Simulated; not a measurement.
# What PBE and r²SCAN cost for Sn3Bi

The system is a crystal of composition Sn3Bi. A relaxation of cell and atoms at the r²SCAN level (8 atoms, 6×6×8 k mesh) took 7.2 min, on 1 thread of an Arm Neoverse V2. Every run below took under ten minutes.

Starting cell: 8 atoms, space group P6_3/mmc, edges of 6.916, 6.916 and 5.551 Å, angles of 90°, 90° and 120°, 28.74 Å³ per atom. Relaxations of cell and atoms, run with an electronic-structure code. Settings: a 6×6×8 k mesh; no spin polarisation.

| Method | Basis | Relaxed volume (Å³/atom) | Gap (eV) | Wall time | Hardware |
| --- | --- | --- | --- | --- | --- |
| PBE | PAW, 420 eV | 28.90 | none | 1.7 min | 1 thread, Intel Xeon 6975P-C (Granite Rapids) |
| r²SCAN | PAW, 500 eV | 28.25 | none | 7.2 min | 1 thread, Arm Neoverse V2 |

No ratio is drawn from the two times, since the runs differ in hardware and settings.

The r²SCAN run was launched with `dft run input.yaml --threads 1 --pin off --max-ram 3072MiB --backend cpu --events-out ev --progress --plain --runs-dir out`.

Times are wall-clock times, each measured once on a host shared with other jobs, which makes it rough. The times of the program are those of a development build of December 2026. Results belong to these settings; their convergence is not shown here.
